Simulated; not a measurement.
# How long does PBE0 take for Cd3Te4?

Cd3Te4 has 7 atoms, and is taken here as neutral and with spin multiplicity 5, which need not be its ground state. A run at the PBE0-D4/def2-TZVP level (320 basis functions) needed 32 s, on 4 threads of an AMD EPYC 7B13 (Zen 3), building on an earlier run.

Neighbour distances: Te–Te 3.33 Å, Cd–Te 2.67 to 3.18 Å, Cd–Cd 3.23 Å. Single points, run with an electronic-structure code. Settings: def2-TZVP (320 functions); unrestricted; no search from other starts; core potential; started from an earlier run. Each run used 4 threads of an AMD EPYC 7B13 (Zen 3).
- BLYP-D4: 13 s; energy −1575.29468 hartree
- PBE-D4: 13 s; energy −1575.59865 hartree
- r²SCAN-D4: 32 s; energy −1576.18921 hartree
- HF: 34 s; energy −1568.79740 hartree
- PBE0-D4: 32 s; energy −1575.62854 hartree

No ratio to PBE-D4 is drawn for r²SCAN-D4 or PBE0-D4, because of a start from an earlier run.

The PBE0-D4 run was launched with `dft run in.yaml --threads 4 --pin off --events-out ev --progress --plain --max-ram 6963MiB`.

Times are wall-clock times, each measured once on a shared host, where other jobs can slow it. The times of the program are those of a development build of December 2026. Results belong to these settings; their convergence is not shown here.
